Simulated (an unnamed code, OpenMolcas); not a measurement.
# CH5Ge at 12 levels of theory: results, times and hardware

CH5Ge (SMILES [CH3][GeH2-]) has 7 atoms, and is taken here with a charge of −1 and with spin multiplicity 1. A run at the CCSD(T)/def2-QZVPPD level (313 basis functions) needed 8.2 min in the unnamed code, on 4 threads of an Intel Xeon Platinum 8488C (Sapphire Rapids).

Neighbour distances: Ge–C 2.06 Å, Ge–H 1.62 Å, C–H 1.09 to 1.10 Å. Single points, run with the unnamed code. Each run used 4 threads of an Intel Xeon Platinum 8488C (Sapphire Rapids).

| Method | Basis | Energy (hartree) | Correlation energy (hartree) | Wall time | Notes |
| --- | --- | --- | --- | --- | --- |
| LDA | def2-TZVPPD | −2114.56163 | – | 0.54 s |  |
| PBE-D4 | def2-TZVPPD | −2117.75613 | – | 0.71 s |  |
| r²SCAN-D4 | def2-TZVPPD | −2118.09453 | – | 1.3 s |  |
| B3LYP-D4 | def2-TZVPPD | −2118.19753 | – | 0.94 s |  |
| PBE0-D4 | def2-SVPD (98 functions) | −2117.51121 | – | 0.50 s |  |
| ωB97M-V | def2-TZVPPD | −2117.97725 | – | 2.8 s |  |
| B2PLYP | def2-TZVPPD | −2117.71812 | – | 1.6 s | 10 frozen orbitals |
| CCSD(T) | def2-TZVPPD | −2116.64218 | −0.51009 | 13 s | 10 frozen orbitals |
| CCSD(T) | def2-QZVPPD (313 functions) | −2116.94271 | −0.76582 | 8.2 min | 10 frozen orbitals |

On like hardware and at like settings, ωB97M-V/def2-TZVPPD took about 2.2 times as long as r²SCAN-D4/def2-TZVPPD, B2PLYP/def2-TZVPPD about 1.3 times and CCSD(T)/def2-TZVPPD about 10 times. No ratio to r²SCAN-D4/def2-TZVPPD is drawn for B3LYP-D4/def2-TZVPPD, PBE0-D4/def2-SVPD or CCSD(T)/def2-QZVPPD, because of different settings or a very short run.

Another geometry was used too. Neighbour distances: Ge–C 2.07 Å, Ge–H 1.73 Å, C–H 1.09 to 1.10 Å. Single points, run with OpenMolcas 26.06. Hardware for each run: 1 thread of an Arm Neoverse V2.

| Method | Basis | Energy (hartree) | Correlation energy (hartree) | HOMO–LUMO gap (eV) | Notes |
| --- | --- | --- | --- | --- | --- |
| PBE | aug-cc-pVDZ (104 functions) | −2117.70328 | – | 2.21 | also forces |
| HF | def2-SVP (71 functions) | −2115.81206 | – | 10.91 | also forces |
| PBE0 | def2-SVP (71 functions) | −2117.49512 | – | 5.93 | also forces |
| B2PLYP | def2-SVPD (98 functions) | −2117.38705 | – | – | 10 frozen orbitals |
| MP2 | STO-3G (28 functions) | −2091.94876 | −0.09233 | – | 10 frozen orbitals |

The highest filled level lies above zero in at least one run, where the extra charge is then held only by the finite basis.

The CCSD(T)/def2-QZVPPD run was launched with `dft run input.yaml --threads 4 --pin off --max-ram 10240MiB --backend cpu --events-out ev --progress --plain --runs-dir out`.

Times are wall-clock times, each measured once on a shared host, where other jobs can slow it. The times of the unnamed code are those of a development build of December 2026. Unless noted, its times include a search for a lower state from other starts. The results hold for the settings shown, and need not be converged.
